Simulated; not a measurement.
# The cost of calculations on SiS

SiS has 2 atoms, and is taken here with a charge of −1 and with spin multiplicity 2. A run at the CCSD/aug-cc-pVTZ level (100 basis functions) finished in 27 s, on 1 thread of an Arm Neoverse V1.

Neighbour distances: Si–S 1.93 Å. Single points, run with an electronic-structure code. Settings: unrestricted.

| Method | Basis | Energy (hartree) | Correlation energy (hartree) | Wall time | Hardware | Notes |
| --- | --- | --- | --- | --- | --- | --- |
| SVWN5 | def2-QZVPD (155 functions) | −685.25227 | – | 30 s | 2 threads, Intel Xeon at 2.5 GHz (Skylake/Cascade Lake) |  |
| RPA@PBE | cc-pVTZ (68 functions) | −686.94121 | −0.46044 | 2.6 s | 1 thread, Arm Neoverse V1 | 10 frozen orbitals |
| CCSD | aug-cc-pVTZ (100 functions) | −686.80548 | −0.29491 | 27 s | 1 thread, Arm Neoverse V1 | 10 frozen orbitals; density fitting; also forces |

No ratio to SVWN5/def2-QZVPD is drawn for RPA@PBE/cc-pVTZ or CCSD/aug-cc-pVTZ, since the runs differ in hardware and settings. The highest filled level lies above zero in at least one run, where the extra charge is then held only by the finite basis.

The CCSD/aug-cc-pVTZ run was launched with `dft run run.yaml --threads 1 --pin off --max-ram 2610MiB --events-out events.jsonl --progress --plain --runs-dir runs`.

Each time is the wall time of a single run on a host shared with other jobs, which makes it rough. The program was a development build of December 2026, and later builds may differ in speed. Unless noted, its times include a search for a lower state from other starts. The results hold for the settings shown, and need not be converged.
